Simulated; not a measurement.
# The cost of calculations on B9

B9 has 9 atoms, and is taken here as neutral and with spin multiplicity 2. A run at the CCSD(T)/def2-SVP level (126 basis functions) took 45 s, on 4 threads of an Arm Neoverse V2, building on an earlier run.

Neighbour distances: B–B 1.56 to 1.79 Å. Single points, run with an electronic-structure code. Settings: unrestricted; no search from other starts; started from an earlier run. Each one ran with 4 threads of an Arm Neoverse V2.
- PBE-D4 (def2-TZVP, 279 functions; also forces): 7.5 s; energy −223.05072 hartree, dipole 0.17 D
- r²SCAN-D4 (def2-TZVP, 279 functions): 15 s; energy −223.25237 hartree
- PBE0-D4 (def2-TZVP, 279 functions): 15 s; energy −223.07524 hartree
- r²SCANh-D4 (def2-TZVP, 279 functions): 19 s; energy −223.24140 hartree
- PBE-QIDH (def2-TZVP, 279 functions; 9 frozen orbitals): 17 s; energy −222.99482 hartree
- CCSD(T) (def2-SVP, 126 functions; 9 frozen orbitals): 45 s; energy −222.38432 hartree, correlation energy −0.77420 hartree

No ratio to PBE-D4/def2-TZVP is drawn for the higher levels, since the runs differ in settings. ⟨S²⟩ of the unrestricted determinant reaches 1.79, against 0.75 for a pure spin state. The T1 diagnostic reaches 0.049, so coupled cluster is less dependable here than usual.

The CCSD(T)/def2-SVP run was launched with `dft run in.yaml --threads 4 --pin off --events-out ev --progress --plain --max-ram 4787MiB`.

Each time is the wall time of a single run on a host shared with other jobs, which makes it rough. The program was a development build of December 2026, and later builds may differ in speed. The results hold for the settings shown, and need not be converged.
